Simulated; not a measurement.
Rb2S3: results and run times by method

The system is a crystal of composition Rb2S3. A relaxation of cell and atoms at the r²SCAN+rVV10 level (5 atoms, 6×6×2 k mesh) took 75 s, on 2 threads of an Intel Xeon Platinum 8259CL (Cascade Lake).

Starting cell: 5 atoms, space group P-3m1, edges of 4.162, 4.162 and 10.258 Å, angles of 90°, 90° and 120°, 30.78 Å³ per atom. Relaxation of cell and atoms, computed with an electronic-structure code. Further output: fields on a grid. Settings: plane waves to 500 eV with PAW; a 6×6×2 k mesh; no spin polarisation. r²SCAN+rVV10 took 75 s on 2 threads of an Intel Xeon Platinum 8259CL (Cascade Lake). Result: relaxed volume 31.20 Å³/atom, no gap.

Starting cell: 5 atoms, space group P-3m1, edges of 4.847, 4.847 and 7.536 Å, angles of 90°, 90° and 120°, 30.66 Å³ per atom. Relaxation of cell and atoms, computed with an electronic-structure code. Settings: plane waves to 420 eV with PAW; a 6×6×4 k mesh; no spin polarisation. PBEsol took 75 s on 2 threads of an Intel Xeon Platinum 8259CL (Cascade Lake). Result: relaxed volume 30.78 Å³/atom, no gap.

The r²SCAN+rVV10 run was launched with:
    dft run input.yaml --threads 2 --pin off --max-ram 2211MiB --backend cpu --events-out ev --progress --plain --runs-dir out

Times are wall-clock times, each measured once on a shared host, where other jobs can slow it. The times of the program are those of a development build of December 2026. Results belong to these settings; their convergence is not shown here.
